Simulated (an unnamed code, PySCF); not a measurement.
The cost of calculations on C2H7OSi

C2H7OSi has 11 atoms, and is taken here with a charge of −1 and with spin multiplicity 1. A run at the PBE0/def2-TZVPD level (220 basis functions) finished in 2.5 s in the unnamed code, on 2 threads of an Arm Neoverse V1.

Neighbour distances: Si–O 1.69 Å, Si–C 1.89 to 1.90 Å, O–H 0.97 Å, C–H 1.09 to 1.10 Å. Single point, run with the unnamed code. Settings: def2-TZVPD (220 functions); no search from other starts. PBE0 took 2.5 s on 2 threads of an Arm Neoverse V1. Result: energy −444.93948 hartree.

Another geometry was used too. Neighbour distances: Si–O 1.77 Å, Si–C 1.96 Å, O–H 0.97 Å, C–H 1.10 to 1.11 Å. Single point, run with PySCF 2.14.0 (with in-house routines). Settings: ma-def2-TZVP (188 functions); density fitting; ωB97X-D3(BJ). Result: energy −445.34974 hartree, HOMO–LUMO gap 5.98 eV.

The PBE0/def2-TZVPD run was launched with:
    dft run input.yaml --threads 2 --pin off --max-ram 4350MiB --events-out events.jsonl --progress --plain --runs-dir runs

Times are wall-clock times, each measured once on a host shared with other jobs, which makes it rough. The times of the unnamed code are those of a development build of December 2026. The results hold for the settings shown, and need not be converged.
